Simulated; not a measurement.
C2H5AlBr at 2 levels of theory: results, times and hardware

C2H5AlBr has 9 atoms, and is taken here as neutral and with spin multiplicity 2. A run at the r²SCAN-D4/def2-SVP level (103 basis functions) finished in 2.5 s, on 2 threads of an Intel Xeon 6975P-C (Granite Rapids). Every run below took under ten seconds.

Neighbour distances include: Al–Br 2.60 Å, Al–C 1.96 Å, C–C 1.21 Å, Br–H 1.40 Å. No bond of normal length joins C2H4AlBr and H, which come within 2.52 Å. Single points, run with an electronic-structure code. Settings: unrestricted. Each one ran with 2 threads of an Intel Xeon 6975P-C (Granite Rapids).

Method     Basis                     Energy (hartree)  Wall time  Notes
r²SCAN-D4  def2-SVP (103 functions)  −2895.09147       2.5 s      no search from other starts
HF         STO-3G (42 functions)     −2861.18653       0.76 s

No cost ratio is given, since the runs differ in settings.

The r²SCAN-D4/def2-SVP run was launched with:
    dft run input.yaml --threads 2 --pin off --max-ram 4350MiB --events-out events.jsonl --progress --plain --runs-dir runs

Each time is the wall time of a single run on a host shared with other jobs, which makes it rough. The program was a development build of December 2026, and later builds may differ in speed. Unless noted, its times include a search for a lower state from other starts. The results hold for the settings shown, and need not be converged.
